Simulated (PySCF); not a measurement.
# What LDA and PBE0 cost for C5H8O3S

C5H8O3S (SMILES C=C1CCC1S(=O)(=O)O) has 17 atoms, and is taken here as neutral and with spin multiplicity 1. A TDDFT calculation at the PBE0/def2-SVPD level (260 basis functions) needed 96 s in PySCF, on 1 thread of an Arm Neoverse N1.

Neighbour distances include: S–O 1.42 to 1.63 Å, C–S 1.81 Å, C–C 1.32 to 1.54 Å, O–H 0.96 Å. TDDFT calculations with polarisability, computed with PySCF 2.14.0 (with in-house routines). Settings: def2-SVPD (260 functions); density fitting. Each run used 1 thread of an Arm Neoverse N1.

| Method | Lowest singlet excitation (eV) | HOMO–LUMO gap (eV) | Wall time | Notes |
| --- | --- | --- | --- | --- |
| LDA | 5.72 | 4.80 | 79 s | 3 singlets; Tamm–Dancoff; also fields on a grid |
| PBE0 | 6.41 | 6.96 | 96 s | 6 singlets and 2 triplets |

No cost ratio is given, since the runs differ in settings.

Each time is the wall time of a single run on a shared host, where other jobs can slow it. Results belong to these settings; their convergence is not shown here.
